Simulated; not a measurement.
# C21H26 at 10 levels of theory: results, times and hardware

C21H26 (SMILES c1cc2ccc1CCCCCCc1ccc(cc1)CCC2) has 47 atoms, and is taken here as neutral and with spin multiplicity 1. A run at the RPA@PBE/def2-SVP level (424 basis functions) took 13 s, on one NVIDIA H100 GPU and 2 threads of an AMD EPYC 7R13 (Zen 3), building on an earlier run. Every run below took under a minute.

Neighbour distances: C–C 1.40 to 1.54 Å, C–H 1.10 to 1.11 Å. Single points, computed with an electronic-structure code. Settings: no search from other starts. Each one ran with one NVIDIA H100 GPU and 2 threads of an AMD EPYC 7R13 (Zen 3).

| Method | Basis | Energy (hartree) | Correlation energy (hartree) | HOMO–LUMO gap (eV) | Dipole (D) | Wall time | Notes |
| --- | --- | --- | --- | --- | --- | --- | --- |
| BLYP-D4 | def2-TZVP (807 functions) | −815.89424 | – | 4.11 | – | 9.5 s | density fitting; started from an earlier run |
| PBE-D4 | def2-TZVP (807 functions) | −815.15203 | – | 4.12 | 0.32 | 9.0 s | density fitting; started from an earlier run; also forces |
| r²SCAN-D4 | def2-TZVP (807 functions) | −815.72582 | – | 4.41 | – | 10 s | density fitting; started from an earlier run |
| HF | 6-31G (241 functions) | −810.07272 | – | 11.59 | – | 4.0 s |  |
| B3LYP-D4 | 6-31G (241 functions) | −815.82337 | – | 5.83 | – | 5.0 s |  |
| PBE0-D4 | def2-TZVP (807 functions) | −815.25505 | – | 5.90 | – | 7.0 s | density fitting; started from an earlier run |
| ωB97M-V | def2-TZVP (807 functions) | −815.82647 | – | 9.78 | 0.32 | 20 s | density fitting; started from an earlier run; also forces |
| B2PLYP | def2-TZVP (807 functions) | −815.42012 | – | – | – | 14 s | 21 frozen orbitals; density fitting; started from an earlier run |
| MP2 | def2-SVP (424 functions) | −812.65660 | −2.86020 | – | – | 10 s | 21 frozen orbitals; started from an earlier run |
| RPA@PBE | def2-SVP (424 functions) | −814.21114 | −4.55671 | – | – | 13 s | 21 frozen orbitals; started from an earlier run |

No ratio to PBE-D4/def2-TZVP is drawn for the higher levels, because of different settings or a start from an earlier run.

The RPA@PBE/def2-SVP run was launched with `dft run in.yaml --threads 2 --pin off --events-out ev --progress --plain --max-ram 32768MiB --backend cuda --devices 0, --max-vram 18GiB`.

Times are wall-clock times, each measured once on a shared host, where other jobs can slow it. Other jobs may have used the GPU too. The times of the program are those of a development build of December 2026. The results hold for the settings shown, and need not be converged.
